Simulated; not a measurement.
# KBi5 at 7 levels of theory: results, times and hardware

KBi5 has 6 atoms, and is taken here with a charge of +1 and with spin multiplicity 2. A run at the RPA@PBE/def2-TZVP level (283 basis functions) finished in 41 s, on 4 threads of an Arm Neoverse V1, building on an earlier run. Every run below took under five minutes.

Neighbour distances: Bi–Bi 3.07 to 3.08 Å, K–Bi 3.83 Å. Single points, computed with an electronic-structure code. Settings: def2-TZVP (283 functions); unrestricted; no search from other starts; core potential; started from an earlier run. Hardware for each run: 4 threads of an Arm Neoverse V1.

| Method | Energy (hartree) | Correlation energy (hartree) | Wall time | Notes |
| --- | --- | --- | --- | --- |
| PBE-D4 | −1673.13645 | – | 15 s | also forces |
| B97M-V | −1672.97454 | – | 51 s |  |
| r²SCAN-D4 | −1673.65088 | – | 34 s |  |
| LC-ωPBE | −1673.13594 | – | 56 s |  |
| PBE0-D4 | −1673.04094 | – | 32 s |  |
| MP2 | −1669.32955 | −2.33094 | 71 s | 25 frozen orbitals |
| RPA@PBE | −1669.77657 | −2.86922 | 41 s | 25 frozen orbitals |

No ratio to PBE-D4 is drawn for the higher levels, since the runs differ in settings. ⟨S²⟩ of the unrestricted determinant reaches 1.26, against 0.75 for a pure spin state.

The RPA@PBE run was launched with `dft run in.yaml --threads 4 --pin off --events-out ev --progress --plain --max-ram 4787MiB`.

Times are wall-clock times, each measured once on a shared host, where other jobs can slow it. The times of the program are those of a development build of December 2026. The results hold for the settings shown, and need not be converged.
